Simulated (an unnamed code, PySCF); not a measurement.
# What BLYP and PBE0 cost for C3H8SSi

C3H8SSi (SMILES SC1C[SiH2]C1) has 13 atoms, and is taken here as neutral and with spin multiplicity 1. A run at the PBE0/def2-TZVP level (215 basis functions) finished in 5.2 min in PySCF, on 1 thread of an Intel Xeon at 2.7 GHz. Every run below took under ten minutes.

Neighbour distances include: C–S 1.84 Å, Si–C 1.91 Å, C–C 1.53 to 1.54 Å, S–H 1.33 Å. Single points with forces, run with PySCF 2.14.0. Each run used 1 thread of an Intel Xeon at 2.7 GHz.

| Method | Basis | Energy (hartree) | HOMO–LUMO gap (eV) | Dipole (D) | Wall time | Notes |
| --- | --- | --- | --- | --- | --- | --- |
| BLYP | STO-3G (41 functions) | −797.45231 | 6.62 | 1.37 | 17 s |  |
| HF | def2-SVP (118 functions) | −804.39102 | 13.18 | 1.79 | 17 s |  |
| B3LYP | 6-31G* (99 functions) | −806.78757 | 6.48 | 1.70 | 48 s | Cartesian functions |
| PBE0 | def2-SVP (118 functions) | −806.08259 | 6.99 | 1.52 | 65 s |  |
| PBE0 | def2-TZVP (215 functions) | −806.44895 | 6.68 | 1.61 | 5.2 min |  |

With matching settings and hardware, PBE0/def2-SVP took about 3.9 times as long as HF/def2-SVP. No ratio to HF/def2-SVP is drawn for B3LYP/6-31G* or PBE0/def2-TZVP, since the runs differ in settings.

Neighbour distances include: C–S 1.84 Å, Si–C 1.91 Å, C–C 1.53 to 1.54 Å, S–H 1.33 Å. Single point, computed with the unnamed code. Settings: def2-SVP (118 functions); no search from other starts. r²SCAN-D4 result: energy −806.36037 hartree.

The PBE0/def2-TZVP run was launched with `OMP_NUM_THREADS=1 python job.py`.

Each time is the wall time of a single run on a host shared with other jobs, which makes it rough. The unnamed code was a development build of December 2026. Results belong to these settings; their convergence is not shown here.
